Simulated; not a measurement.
# What SVWN5 and PBE0-DH cost for HfH3S3Cl

HfH3S3Cl has 8 atoms, and is taken here with a charge of +1 and with spin multiplicity 2. A run at the PBE0-DH/def2-SVP level (119 basis functions) finished in 24 s, on 4 threads of an Arm Neoverse V2. Every run below took under five minutes.

Neighbour distances: Hf–Cl 2.33 Å, Hf–S 2.42 to 2.43 Å, S–H 1.35 Å. Single points, run with an electronic-structure code. Settings: unrestricted; core potential. Each run used 4 threads of an Arm Neoverse V2.

| Method | Basis | Energy (hartree) | Wall time | Notes |
| --- | --- | --- | --- | --- |
| SVWN5 | def2-SVPD (167 functions) | −1698.27213 | 1.9 s | no search from other starts |
| PBE0-DH | def2-SVP (119 functions) | −1703.20280 | 24 s | 20 frozen orbitals; also forces |

No ratio is drawn from the two times, since the runs differ in settings.

Another geometry was used too. Neighbour distances: Hf–Cl 2.35 Å, Hf–S 2.42 to 2.43 Å, S–H 1.36 Å. Single point, run with an electronic-structure code. Settings: def2-TZVPD (254 functions); unrestricted; core potential. PBE0 took 70 s on 2 threads of an Arm Neoverse V2. Result: energy −1703.95464 hartree.

The PBE0-DH/def2-SVP run was launched with `dft run in.yaml --threads 4 --pin off --events-out ev --progress --plain --max-ram 10444MiB`.

Times are wall-clock times, each measured once on a shared host, where other jobs can slow it. The times of the program are those of a development build of December 2026. Unless noted, its times include a search for a lower state from other starts. Results belong to these settings; their convergence is not shown here.
